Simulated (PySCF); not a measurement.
# N2H4 at 9 levels of theory: results, times and hardware

N2H4 (SMILES [NH-][NH3+]) has 6 atoms, and is taken here as neutral and with spin multiplicity 1. A run at the CCSD(T)/ma-def2-TZVP level (94 basis functions) finished in 17 s in PySCF, on 1 thread of an Intel Xeon Platinum 8259CL (Cascade Lake). Every run below took under a minute.

Neighbour distances: N–N 1.42 Å, N–H 1.02 to 1.04 Å. Single points, run with PySCF 2.14.0 (with in-house routines). Settings: ma-def2-TZVP (94 functions).

| Method | Energy (hartree) | Correlation energy (hartree) | HOMO–LUMO gap (eV) | Dipole (D) | Wall time | Hardware | Notes |
| --- | --- | --- | --- | --- | --- | --- | --- |
| LDA | −110.92795 | – | 2.11 | 5.43 | 1.2 s | 1 thread, Intel Xeon Platinum 8581C (Emerald Rapids) | density fitting |
| PBE-D3(BJ) | −111.71522 | – | 2.02 | 5.31 | 1.4 s | 1 thread, Intel Xeon Platinum 8581C (Emerald Rapids) | density fitting |
| r²SCAN-D3(BJ) | −111.77831 | – | 2.92 | 5.39 | 2.5 s | 1 thread, Intel Xeon Platinum 8581C (Emerald Rapids) | density fitting |
| HF | −111.14935 | – | 9.31 | 5.71 | 0.41 s | 1 thread, Intel Xeon Platinum 8259CL (Cascade Lake) | density fitting |
| B3LYP-D3(BJ) | −111.85236 | – | 3.54 | 5.44 | 0.79 s | 1 thread, Intel Xeon Platinum 8581C (Emerald Rapids) | density fitting |
| HSE06 | −111.72379 | – | 3.33 | 5.47 | 1.8 s | 1 thread, Intel Xeon Platinum 8581C (Emerald Rapids) | density fitting |
| ωB97X-D3(BJ) | −111.88054 | – | 7.99 | 5.64 | 0.77 s | 1 thread, Intel Xeon Platinum 8581C (Emerald Rapids) | density fitting |
| MP2 | −111.58081 | −0.43144 | – | – | 1.7 s | 1 thread, Intel Xeon Platinum 8259CL (Cascade Lake) | 2 frozen orbitals |
| CCSD(T) | −111.61607 | −0.46670 | – | – | 17 s | 1 thread, Intel Xeon Platinum 8259CL (Cascade Lake) | 2 frozen orbitals |

No ratio to PBE-D3(BJ) is drawn for the higher levels, because of different hardware or settings or a very short run. MP2 gives 92 % of the correlation energy of CCSD(T).

Each time is the wall time of a single run on a shared host, where other jobs can slow it. Results belong to these settings; their convergence is not shown here.
